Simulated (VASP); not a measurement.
# Timings for Mo15GeS32: PBEsol and r²SCAN

The system is a slab of composition Mo15GeS32. A run at the r²SCAN level (48 atoms, 1×1×1 k mesh) finished in 9.6 min in VASP, on one NVIDIA H100 GPU and 1 MPI rank on an AMD EPYC 7R13 (Zen 3).

Cell: 48 atoms, edges of 12.562, 12.562 and 18.000 Å, angles of 90°, 90° and 120°. Single points with forces and stress, run with VASP 6.6.1. Settings: a 1×1×1 k mesh; no spin polarisation.

| Method | Basis | Largest force (eV/Å) | Wall time | Hardware | Notes |
| --- | --- | --- | --- | --- | --- |
| PBEsol | PAW (Ge_d, Mo_sv, S), 410 eV | 0.173 | 19 min | 1 MPI rank, AMD EPYC (Zen 5) |  |
| r²SCAN | PAW (Ge_d, Mo_sv, S), 450 eV | 0.221 | 9.6 min | 1 × NVIDIA H100 + 1 MPI rank, AMD EPYC 7R13 (Zen 3) | also fields on a grid |

No cost ratio is given, since the runs differ in hardware and settings. The time of r²SCAN includes a first step with PBE, which took 3.9 min. A busy host probably lengthened the run of r²SCAN.

Each step of the r²SCAN run was launched with `mpirun -np 1 vasp_gam > vasp.out`.

Each time is the wall time of a single run on a shared host, where other jobs can slow it. Other jobs may have used the GPU too. The results hold for the settings shown, and need not be converged.
